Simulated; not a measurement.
How long does RPA@PBE take for Na3O2?

Na3O2 has 5 atoms, and is taken here as neutral and with spin multiplicity 2. A run at the RPA@PBE/def2-TZVP level (158 basis functions) needed 4.2 s, on 4 threads of an Arm Neoverse V2, building on an earlier run. Every run below took under a minute.

Neighbour distances: Na–Na 2.98 Å, Na–O 2.17 Å. Single points, computed with an electronic-structure code. Settings: def2-TZVP (158 functions); unrestricted; no search from other starts; started from an earlier run. Each one ran with 4 threads of an Arm Neoverse V2.

Method      Energy (hartree)  Correlation energy (hartree)  Wall time  Notes
PBE-D4      −636.91282        –                             2.4 s
r²SCAN-D4   −637.24602        –                             5.5 s
HF          −635.34479        –                             4.3 s
LC-ωPBE     −637.09088        –                             7.0 s
r²SCAN0-D4  −637.18183        –                             6.5 s
ωB97M-V     −637.30777        –                             33 s
MP2         −636.25196        −0.90713                      2.8 s      5 frozen orbitals
RPA@PBE     −636.80729        −1.55716                      4.2 s      5 frozen orbitals

No ratio to PBE-D4 is drawn for the higher levels, because of a start from an earlier run. ⟨S²⟩ of the unrestricted determinant reaches 1.77, against 0.75 for a pure spin state.

The RPA@PBE run was launched with:
    dft run in.yaml --threads 4 --pin off --events-out ev --progress --plain --max-ram 3916MiB

Times are wall-clock times, each measured once on a shared host, where other jobs can slow it. The program was a development build of December 2026, and later builds may differ in speed. Results belong to these settings; their convergence is not shown here.
